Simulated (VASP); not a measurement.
# Timings for WSb: LDA and r²SCAN

The system is a crystal of composition WSb. A relaxation of cell and atoms at the r²SCAN level (2 atoms, 6×6×5 k mesh) took 6.4 min in VASP, with 1 MPI rank on an Intel Xeon.

Starting cell: 2 atoms, space group P-6m2, edges of 3.597, 3.597 and 3.508 Å, angles of 90°, 90° and 120°, 19.66 Å³ per atom. Relaxations of cell and atoms, run with VASP 6.6.1. Settings: a 6×6×5 k mesh.

| Method | Basis | Relaxed volume (Å³/atom) | Gap (eV) | Wall time | Hardware | Notes |
| --- | --- | --- | --- | --- | --- | --- |
| LDA+SOC | PAW (Sb, W_sv), 500 eV | 19.10 | – | 7.8 min | 1 MPI rank, AMD EPYC (Zen 5) | noncollinear spin; also populations |
| r²SCAN | PAW (Sb, W_sv), 550 eV | 19.81 | none | 6.4 min | 1 MPI rank, Intel Xeon | no spin polarisation |

No ratio is drawn from the two times, since the runs differ in hardware and settings. The time of r²SCAN includes a first relaxation with PBE, which took 1.8 min.

Each step of the r²SCAN run was launched with `mpirun -np 1 vasp_std > vasp.out`.

Times are wall-clock times, each measured once on a shared host, where other jobs can slow it. Results belong to these settings; their convergence is not shown here.
